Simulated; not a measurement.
# The cost of calculations on SnSi2H4F

SnSi2H4F has 8 atoms, and is taken here with a charge of +1 and with spin multiplicity 1. A run at the r²SCAN-D4/def2-SVP level (96 basis functions) needed 5.7 s, on 1 thread of an Arm Neoverse N1.

Neighbour distances: Sn–Si 2.77 Å, Si–F 1.63 Å, Si–H 1.47 to 1.49 Å. No bond of normal length joins SiHF, SnSiH2 and H, which come within 2.19 Å. Single points, run with an electronic-structure code. Hardware for each run: 1 thread of an Arm Neoverse N1.

| Method | Basis | Energy (hartree) | HOMO–LUMO gap (eV) | Wall time | Notes |
| --- | --- | --- | --- | --- | --- |
| r²SCAN-D4 | def2-SVP (96 functions) | −894.89257 | 1.24 | 5.7 s | no search from other starts; core potential |
| HF | STO-3G (54 functions) | −6634.51233 | – | 1.9 s |  |

No ratio is drawn from the two times, since the runs differ in settings.

The r²SCAN-D4/def2-SVP run was launched with `dft run input.yaml --threads 1 --pin off --max-ram 2610MiB --events-out events.jsonl --progress --plain --runs-dir runs`.

Each time is the wall time of a single run on a host shared with other jobs, which makes it rough. The times of the program are those of a development build of December 2026. Unless noted, its times include a search for a lower state from other starts. Results belong to these settings; their convergence is not shown here.
